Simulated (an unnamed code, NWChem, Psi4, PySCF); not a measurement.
# BH2OCl at 17 levels of theory: results, times and hardware

BH2OCl (SMILES OBCl) has 5 atoms, and is taken here as neutral and with spin multiplicity 1. A run at the CCSD(T)/def2-SVPD level (86 basis functions) took 9.6 s in the unnamed code, on 1 thread of an Arm Neoverse V2.

Neighbour distances: B–Cl 1.77 Å, B–O 1.34 Å, O–H 0.96 Å, B–H 1.19 Å. Single points, run with the unnamed code.

| Method | Basis | Energy (hartree) | Correlation energy (hartree) | HOMO–LUMO gap (eV) | Wall time | Hardware | Notes |
| --- | --- | --- | --- | --- | --- | --- | --- |
| SVWN5 | def2-SVPD (86 functions) | −559.05016 | – | 6.13 | 2.4 s | 1 thread, Arm Neoverse V2 |  |
| revPBE | def2-SVPD (86 functions) | −561.24347 | – | 6.34 | 3.6 s | 1 thread, Arm Neoverse V2 |  |
| r²SCAN | def2-SVPD (86 functions) | −561.27483 | – | 7.04 | 7.5 s | 1 thread, Arm Neoverse V2 |  |
| HF | def2-SVPD (86 functions) | −560.09776 | – | 14.38 | 1.5 s | 1 thread, Arm Neoverse V2 |  |
| B3LYP | def2-SVPD (86 functions) | −561.38102 | – | 8.23 | 4.5 s | 1 thread, Arm Neoverse V2 |  |
| PBE0 | def2-SVPD (86 functions) | −561.09317 | – | 8.73 | 3.9 s | 1 thread, Arm Neoverse V2 |  |
| ωB97M-V | def2-SVPD (86 functions) | −561.30432 | – | 12.48 | 31 s | 1 thread, Arm Neoverse V2 |  |
| B2PLYP | def2-SVPD (86 functions) | −561.12603 | – | – | 5.7 s | 1 thread, Arm Neoverse V2 | 7 frozen orbitals |
| MP2 | def2-SVPD (86 functions) | −560.52598 | −0.42823 | – | 1.7 s | 1 thread, Arm Neoverse V2 | 7 frozen orbitals |
| RPA@PBE | def2-SVPD (86 functions) | −560.74994 | −0.67882 | – | 6.0 s | 1 thread, Arm Neoverse V2 | 7 frozen orbitals |
| CCSD(T) | def2-SVPD (86 functions) | −560.56346 | −0.46570 | – | 9.6 s | 1 thread, Arm Neoverse V2 | 7 frozen orbitals |
| CCSDT | STO-3G (21 functions) | −554.16126 | −0.11405 | – | 0.36 s | 1 thread, Arm Neoverse V1 | 7 frozen orbitals |
| CCSDT(Q) | STO-3G (21 functions) | −554.16107 | −0.11385 | – | 0.42 s | 1 thread, Arm Neoverse V1 | 7 frozen orbitals |
| CCSDTQ | STO-3G (21 functions) | −554.16102 | −0.11381 | – | 8.1 s | 1 thread, Arm Neoverse V1 | 7 frozen orbitals |
| full CI | STO-3G (21 functions) | −554.16099 | – | – | 17 s | 1 thread, Arm Neoverse V1 | 7 frozen orbitals |

At the same numerical settings on the same kind of machine, B2PLYP/def2-SVPD took about 2.4 times as long as SVWN5/def2-SVPD, MP2/def2-SVPD about 0.73 times and RPA@PBE/def2-SVPD about 2.5 times. A ratio under one can come from fewer iterations or a quieter host. No ratio to SVWN5/def2-SVPD is drawn for some of the others, since the runs differ in hardware or settings. MP2/def2-SVPD gives 92 % of the correlation energy of CCSD(T)/def2-SVPD.

The geometry is the same as above. Single points, computed with Psi4 1.11. Settings: def2-SVPD (86 functions).

| Method | Energy (hartree) | Correlation energy (hartree) | HOMO–LUMO gap (eV) | Dipole (D) | Hardware | Notes |
| --- | --- | --- | --- | --- | --- | --- |
| PBE | −561.04885 | – | 6.28 | 1.13 | 1 thread, Intel Xeon 6975P-C (Granite Rapids) |  |
| r²SCAN | −561.27474 | – | 7.04 | 1.11 | 1 thread, Intel Xeon 6975P-C (Granite Rapids) |  |
| B3LYP | −561.38102 | – | 8.23 | 1.06 | 1 thread, Intel Xeon 6975P-C (Granite Rapids) |  |
| B2PLYP | −561.12604 | – | – | – | 1 thread, Intel Xeon Platinum 8375C (Ice Lake) | 7 frozen orbitals; density fitting for correlation |
| MP3 | −560.54615 | −0.44839 | – | – | 1 thread, Intel Xeon 6975P-C (Granite Rapids) | 7 frozen orbitals |
| CCSD(T) | −560.56346 | −0.46570 | – | – | 1 thread, Intel Xeon 6975P-C (Granite Rapids) | 7 frozen orbitals |

The geometry is the same as above. Single points, computed with PySCF 2.14.0.

| Method | Basis | Energy (hartree) | Correlation energy (hartree) | HOMO–LUMO gap (eV) | Dipole (D) | Hardware | Notes |
| --- | --- | --- | --- | --- | --- | --- | --- |
| PBE | def2-SVPD (86 functions) | −561.04885 | – | 6.28 | 1.13 | 1 thread, Arm Neoverse V1 |  |
| r²SCAN | def2-SVPD (86 functions) | −561.27482 | – | 7.04 | 1.11 | 1 thread, Arm Neoverse V1 |  |
| PBE0 | def2-SVPD (86 functions) | −561.09317 | – | 8.73 | 1.08 | 1 thread, Arm Neoverse V1 |  |
| B2PLYP | def2-SVPD (86 functions) | −561.12603 | – | – | – | 1 thread, Arm Neoverse V1 | 7 frozen orbitals |
| MP2 | cc-pVTZ (122 functions) | −560.89757 | −0.53041 | – | – | 1 thread, Intel Xeon at 2.5 GHz (Skylake/Cascade Lake) | 7 frozen orbitals; also forces |
| CCSD(T) | def2-SVPD (86 functions) | −560.56346 | −0.46570 | – | – | 1 thread, Arm Neoverse V1 | 7 frozen orbitals |

The geometry is the same as above. Single points, computed with NWChem 7.3.0.

| Method | Basis | Energy (hartree) | Correlation energy (hartree) | HOMO–LUMO gap (eV) | Dipole (D) | Hardware | Notes |
| --- | --- | --- | --- | --- | --- | --- | --- |
| PBE | def2-SVPD (86 functions) | −561.04885 | – | 6.28 | 1.13 | 1 thread, Intel Xeon at 2.3 GHz | also forces |
| r²SCAN | 6-31++G** (70 functions) | −561.46558 | – | – | 1.21 | 1 thread, Intel Xeon 6975P-C (Granite Rapids) | also forces |
| HF | def2-SVPD (86 functions) | −560.09776 | – | 14.38 | 0.94 | 1 thread, Intel Xeon at 2.3 GHz | also forces |
| PBE0 | def2-SVPD (86 functions) | −561.09317 | – | – | – | 1 thread, Intel Xeon at 2.3 GHz | also forces |
| MP2 | def2-SVPD (86 functions) | −560.52598 | −0.42823 | – | – | 1 thread, Intel Xeon at 2.3 GHz | 7 frozen orbitals; also forces |
| CCSD(T) | def2-SVPD (86 functions) | −560.56346 | −0.46570 | – | – | 1 thread, Intel Xeon at 2.3 GHz | 7 frozen orbitals |

MP2/def2-SVPD gives 92 % of the correlation energy of CCSD(T)/def2-SVPD.

The CCSD(T)/def2-SVPD (unnamed code) run was launched with `dft run molecule.yaml --threads 1 --pin off --max-ram 3480MiB --events-out events.jsonl --progress --plain --runs-dir runs`.

Times are wall-clock times, each measured once on a shared host, where other jobs can slow it. The unnamed code was a development build of December 2026, and later builds may differ in speed. Unless noted, its times include a search for a lower state from other starts. Results belong to these settings; their convergence is not shown here.
